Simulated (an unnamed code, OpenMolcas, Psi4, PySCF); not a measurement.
# What PBE cost for C3H6S

C3H6S (SMILES CC1CS1) has 10 atoms, and is taken here as neutral and with spin multiplicity 1. An NMR calculation at the ωB97X-D/pcSseg-2 level (235 basis functions) finished in PySCF, on 1 thread of an Intel Xeon 6975P-C (Granite Rapids).

Neighbour distances: C–S 1.80 to 1.81 Å, C–C 1.48 to 1.50 Å, C–H 1.08 to 1.09 Å. Single points, computed with Psi4 1.11. Settings: 6-31G* (72 functions).

| Method | Energy (hartree) | Correlation energy (hartree) | HOMO–LUMO gap (eV) | Dipole (D) | Wall time | Hardware | Notes |
| --- | --- | --- | --- | --- | --- | --- | --- |
| PBE | −515.74085 | – | 4.69 | 2.18 | 13 s | 1 thread, Intel Xeon 6975P-C (Granite Rapids) |  |
| r²SCAN | −515.97512 | – | 5.15 | 2.27 | 34 s | 1 thread, Intel Xeon 6975P-C (Granite Rapids) | also forces |
| HF | −514.58316 | – | 13.77 | 2.39 | 2.3 s | 1 thread, AMD EPYC 9B45 (Zen 5) |  |
| B3LYP | −516.09647 | – | 6.50 | 2.19 | 27 s | 1 thread, Intel Xeon Platinum 8259CL (Cascade Lake) | also forces |
| PBE0 | −515.79830 | – | 6.98 | 2.24 | 16 s | 1 thread, Intel Xeon 6975P-C (Granite Rapids) | also forces |
| ωB97M-V | −515.99055 | – | 11.36 | 2.18 | 2.4 min | 1 thread, AMD EPYC 9R45 (Zen 5) |  |
| DSD-PBEP86 | −515.46273 | – | – | – | 18 s | 1 thread, Intel Xeon Platinum 8259CL (Cascade Lake) | 8 frozen orbitals; density fitting for correlation |
| MP2 | −515.09415 | −0.51099 | – | – | 3.6 s | 1 thread, AMD EPYC 9B45 (Zen 5) | 8 frozen orbitals |
| MP3 | −515.13023 | −0.54707 | – | – | 6.6 s | 1 thread, Intel Xeon Platinum 8259CL (Cascade Lake) | 8 frozen orbitals |
| CCSD | −515.13804 | −0.55488 | – | – | 6.9 s | 1 thread, AMD EPYC 9B45 (Zen 5) | 8 frozen orbitals |
| CCSD(T) | −515.15649 | −0.57333 | – | – | 11 s | 1 thread, AMD EPYC 9B45 (Zen 5) | 8 frozen orbitals |

With matching settings and hardware, CCSD(T) took about 3.0 times as long as MP2. No ratio to MP2 is drawn for MP3, since the runs differ in hardware. MP2 gives 89 % of the correlation energy of CCSD(T).

The geometry is the same as above. Single points, run with the unnamed code.

| Method | Basis | Energy (hartree) | Correlation energy (hartree) | HOMO–LUMO gap (eV) | Hardware | Notes |
| --- | --- | --- | --- | --- | --- | --- |
| SVWN5 | def2-SVP (90 functions) | −513.40923 | – | – | 1 thread, Arm Neoverse V2 | density fitting |
| B3LYP | 6-31G* (76 functions) | −516.10145 | – | 6.50 | 1 thread, Intel Xeon Platinum 8488C (Sapphire Rapids) |  |
| MP2 | def2-SVP (90 functions) | −514.94509 | −0.55359 | – | 1 thread, Arm Neoverse V2 | 8 frozen orbitals |
| RPA@PBE | def2-SVP (90 functions) | −515.27861 | −0.91396 | – | 1 thread, Arm Neoverse V2 | 8 frozen orbitals |
| CCSD(T) | def2-SVP (90 functions) | −515.01142 | −0.61992 | – | 1 thread, Arm Neoverse V2 | 8 frozen orbitals |

MP2/def2-SVP gives 89 % of the correlation energy of CCSD(T)/def2-SVP.

The geometry is the same as above. Single points, run with OpenMolcas 26.06. Settings: 6-31G* (72 functions). Hardware for each run: 1 thread of an Arm Neoverse V1.

| Method | Energy (hartree) | Correlation energy (hartree) | HOMO–LUMO gap (eV) | Dipole (D) | Notes |
| --- | --- | --- | --- | --- | --- |
| PBE | −515.74085 | – | 4.69 | 2.18 | also forces |
| r²SCAN | −515.97508 | – | 5.15 | 2.27 | also forces |
| HF | −514.58316 | – | 13.77 | 2.39 | also forces |
| B3LYP | −516.09647 | – | 6.50 | 2.19 | also forces |
| B2PLYP | −515.78251 | – | – | – | 8 frozen orbitals |
| MP2 | −515.09415 | −0.51099 | – | – | 8 frozen orbitals |
| CCSD(T) | −515.15649 | −0.57333 | – | – | 8 frozen orbitals |

MP2 gives 89 % of the correlation energy of CCSD(T).

Neighbour distances: C–S 1.80 to 1.81 Å, C–C 1.48 to 1.50 Å, C–H 1.08 to 1.09 Å. NMR calculations, computed with PySCF 2.14.0 (with in-house routines). Settings: pcSseg-2 (235 functions); density fitting. Each one ran with 1 thread of an Intel Xeon 6975P-C (Granite Rapids).

| Method | Mean C shielding (ppm) | Mean H shielding (ppm) | HOMO–LUMO gap (eV) |
| --- | --- | --- | --- |
| KT3 | 153.8 | 29.68 | 4.54 |
| ωB97X-D | 157.4 | 29.79 | 10.31 |

On like hardware and at like settings, ωB97X-D took about as long as KT3.

The CCSD(T)/6-31G* (OpenMolcas) run was launched with `pymolcas run.inp > run.log`.

Times are wall-clock times, each measured once on a shared host, where other jobs can slow it. The unnamed code was a development build of December 2026. The results hold for the settings shown, and need not be converged.
